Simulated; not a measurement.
C2H7AlN2O: results and run times by method

C2H7AlN2O (SMILES [CH3][Al]([OH])[C](=N)N) has 13 atoms, and is taken here as neutral and with spin multiplicity 1. A run at the CCSD(T)/def2-TZVPP level (295 basis functions) needed 17 min, on 4 threads of an Arm Neoverse V2.

Neighbour distances include: Al–O 1.70 Å, Al–C 1.94 to 1.97 Å, C–N 1.29 to 1.36 Å, O–H 0.96 Å. Single points, computed with an electronic-structure code. Each run used 4 threads of an Arm Neoverse V2.

Method     Basis                       Energy (hartree)  Correlation energy (hartree)  HOMO–LUMO gap (eV)  Dipole (D)  Wall time  Notes
BLYP-D4    def2-TZVPP (295 functions)  −507.71358        –                             3.67                –           3.0 s
revPBE-D4  def2-TZVPP (295 functions)  −507.66273        –                             3.71                –           2.8 s
B97M-V     def2-TZVPP (295 functions)  −507.67067        –                             4.17                –           12 s
r²SCAN-D4  def2-TZVPP (295 functions)  −507.60142        –                             4.11                3.21        6.5 s      also forces
HSE06-D4   def2-TZVPP (295 functions)  −507.33795        –                             5.06                –           4.6 s
PBE0-D4    def2-TZVPP (295 functions)  −507.35810        –                             5.83                –           4.2 s
ωB97X-V    def2-TZVPP (295 functions)  −507.64364        –                             10.18               –           11 s
B2PLYP     def2-TZVPP (295 functions)  −507.44967        –                             –                   –           8.5 s      10 frozen orbitals
MP2        def2-QZVPP (565 functions)  −506.83844        −1.14562                      –                   –           36 s       10 frozen orbitals
RPA@PBE    def2-TZVPP (295 functions)  −507.31174        −1.70619                      –                   –           11 s       10 frozen orbitals
CCSD(T)    def2-TZVPP (295 functions)  −506.81991        −1.14709                      –                   –           17 min     10 frozen orbitals

At the same numerical settings on the same kind of machine, B2PLYP/def2-TZVPP took about 2.9 times as long as BLYP-D4/def2-TZVPP, RPA@PBE/def2-TZVPP about 3.7 times and CCSD(T)/def2-TZVPP about 350 times. No ratio to BLYP-D4/def2-TZVPP is drawn for r²SCAN-D4/def2-TZVPP or MP2/def2-QZVPP, since the runs differ in settings.

Times are wall-clock times, each measured once on a host shared with other jobs, which makes it rough. The times of the program are those of a development build of December 2026. Unless noted, its times include a search for a lower state from other starts. Results belong to these settings; their convergence is not shown here.
